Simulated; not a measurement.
# Timings for CuIn2Te3Br: PBE, HSE06 and more

The system is a periodic cell of composition CuIn2Te3Br. A run at the HSE06 level (7 atoms, 4×4×2 k mesh) finished in 5.0 min, on 4 threads of an Arm Neoverse V2. Every run below took under ten minutes.

Cell: 7 atoms, space group P1, edges of 6.123, 6.350 and 7.529 Å, angles of 114.8°, 113.4° and 88.6°, 34.33 Å³ per atom. Single points with forces, stress and bands on a path, computed with an electronic-structure code. Settings: no spin polarisation. Each one ran with 4 threads of an Arm Neoverse V2.

| Method | Basis | k mesh | Gap (eV) | Pressure (GPa) | Largest force (eV/Å) | Wall time | Notes |
| --- | --- | --- | --- | --- | --- | --- | --- |
| PBE | PAW, 420 eV | 6×6×4 | 0.81 | 1.3 | 0.229 | 36 s |  |
| r²SCAN | PAW, 500 eV | 6×6×4 | 1.12 | 0.0 | 0.004 | 68 s | also fields on a grid |
| HSE06 | PAW, 420 eV | 4×4×2 | 1.61 | 0.1 | 0.275 | 5.0 min | also fields on a grid |
| PBE0 | PAW, 420 eV | 4×4×2 | 2.24 | 0.0 | 0.289 | 4.5 min |  |

No ratio to PBE is drawn for r²SCAN, HSE06 or PBE0, since the runs differ in settings.

Starting cell: 7 atoms, space group P1, edges of 6.203, 6.458 and 7.619 Å, angles of 115.4°, 113.2° and 88°, 35.73 Å³ per atom. Relaxation of cell and atoms, run with an electronic-structure code. Settings: plane waves to 500 eV with PAW; a 4×4×4 k mesh; no spin polarisation. r²SCAN took 3.0 min on 4 threads of an Arm Neoverse V2. Result: relaxed volume 34.33 Å³/atom, gap 1.12 eV.

The HSE06 run was launched with `dft run input.yaml --threads 4 --pin off --max-ram 5529MiB --backend cpu --events-out ev --progress --plain --runs-dir out`.

Times are wall-clock times, each measured once on a host shared with other jobs, which makes it rough. The times of the program are those of a development build of December 2026. Gaps are read on the k mesh, which can miss the band edges. Results belong to these settings; their convergence is not shown here.
